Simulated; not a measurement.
# How long does CCSD(T) take for C2HOS?

C2HOS has 5 atoms, and is taken here with a charge of −1 and with spin multiplicity 1. A run at the CCSD(T)/def2-TZVPPD level (182 basis functions) took 15 s, on 2 threads of an AMD EPYC 9R45 (Zen 5). Every run below took under a minute.

Neighbour distances: C–S 1.77 Å, C–O 1.18 Å, C–C 1.31 Å, C–H 1.09 Å. Single points, run with an electronic-structure code. Settings: def2-TZVPPD (182 functions). Each one ran with 2 threads of an AMD EPYC 9R45 (Zen 5).

| Method | Energy (hartree) | Correlation energy (hartree) | HOMO–LUMO gap (eV) | Wall time | Notes |
| --- | --- | --- | --- | --- | --- |
| PBE-D4 | −549.97890 | – | – | 0.80 s |  |
| r²SCAN-D4 | −550.20457 | – | – | 1.4 s |  |
| B3LYP-D4 | −550.33944 | – | – | 1.1 s |  |
| PBE0-D4 | −550.00214 | – | 3.58 | 1.0 s |  |
| ωB97M-V | −550.24459 | – | – | 3.0 s |  |
| CCSD(T) | −549.53879 | −0.76997 | – | 15 s | 8 frozen orbitals |

At the same numerical settings on the same kind of machine, ωB97M-V took about 2.3 times as long as r²SCAN-D4, and CCSD(T) about 11 times. The highest filled level lies above zero in at least one run, where the extra charge is then held only by the finite basis.

The CCSD(T) run was launched with `dft run in.yaml --threads 2 --pin off --events-out ev --progress --plain --max-ram 4352MiB`.

Each time is the wall time of a single run on a shared host, where other jobs can slow it. The times of the program are those of a development build of December 2026. Unless noted, its times include a search for a lower state from other starts. Results belong to these settings; their convergence is not shown here.
